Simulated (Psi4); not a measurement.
# How long does CCSD take for C2H5N?

C2H5N (SMILES CC[N]) has 8 atoms, and is taken here as neutral and with spin multiplicity 3, which need not be its ground state. A run at the CCSD/cc-pVDZ level (67 basis functions) needed 16 s in Psi4, on 1 thread of an Intel Xeon 6975P-C (Granite Rapids).

Neighbour distances: C–N 1.35 Å, C–C 1.55 Å, C–H 1.09 to 1.11 Å. Single points, run with Psi4 1.11. Settings: unrestricted.

| Method | Basis | Energy (hartree) | Correlation energy (hartree) | Dipole (D) | Wall time | Hardware | Notes |
| --- | --- | --- | --- | --- | --- | --- | --- |
| GAM | heavy-aug-cc-pVDZ (94 functions) | −133.91904 | – | 2.33 | 8.4 s | 1 thread, Intel Xeon 6975P-C (Granite Rapids) | density fitting |
| TPSS | 6-311+G** (96 functions) | −133.92591 | – | 2.44 | 1.9 min | 1 thread, Intel Xeon Platinum 8375C (Ice Lake) |  |
| r²SCAN | 6-311+G** (96 functions) | −133.82006 | – | 2.46 | 1.8 min | 1 thread, Intel Xeon Platinum 8375C (Ice Lake) |  |
| HF | def2-SVP (67 functions) | −132.93366 | – | 2.13 | 1.7 s | 1 thread, Intel Xeon 6975P-C (Granite Rapids) |  |
| B3LYP | 6-311+G** (96 functions) | −133.90532 | – | 2.47 | 40 s | 1 thread, Intel Xeon Platinum 8375C (Ice Lake) |  |
| PBE0 | 6-311+G** (96 functions) | −133.73733 | – | 2.43 | 55 s | 1 thread, Intel Xeon Platinum 8375C (Ice Lake) | also forces |
| ωB97M-V | 6-311+G** (96 functions) | −133.82675 | – | 2.43 | 5.3 min | 1 thread, Intel Xeon Platinum 8259CL (Cascade Lake) |  |
| B2PLYP | 6-311+G** (96 functions) | −133.75555 | – | – | 47 s | 1 thread, Intel Xeon Platinum 8259CL (Cascade Lake) | 3 frozen orbitals; density fitting for correlation |
| MP2 | aug-cc-pV(D+d)Z (114 functions) | −133.51151 | −0.40235 | – | 7.8 s | 1 thread, Intel Xeon 6975P-C (Granite Rapids) | 3 frozen orbitals; sfX2C; fitted SCF |
| MP3 | 6-311+G** (96 functions) | −133.52135 | −0.45024 | – | 22 s | 1 thread, Intel Xeon Platinum 8375C (Ice Lake) | 3 frozen orbitals |
| CCSD | cc-pVDZ (67 functions) | −133.47872 | −0.43336 | – | 16 s | 1 thread, Intel Xeon 6975P-C (Granite Rapids) | 3 frozen orbitals |

On like hardware and at like settings, B3LYP/6-311+G** took about 0.35 times as long as TPSS/6-311+G**. A ratio under one can come from fewer iterations or a quieter host. No ratio to TPSS/6-311+G** is drawn for the other higher levels, since the runs differ in hardware or settings.

The CCSD/cc-pVDZ run was launched with `python calc.py`.

Times are wall-clock times, each measured once on a shared host, where other jobs can slow it. The results hold for the settings shown, and need not be converged.
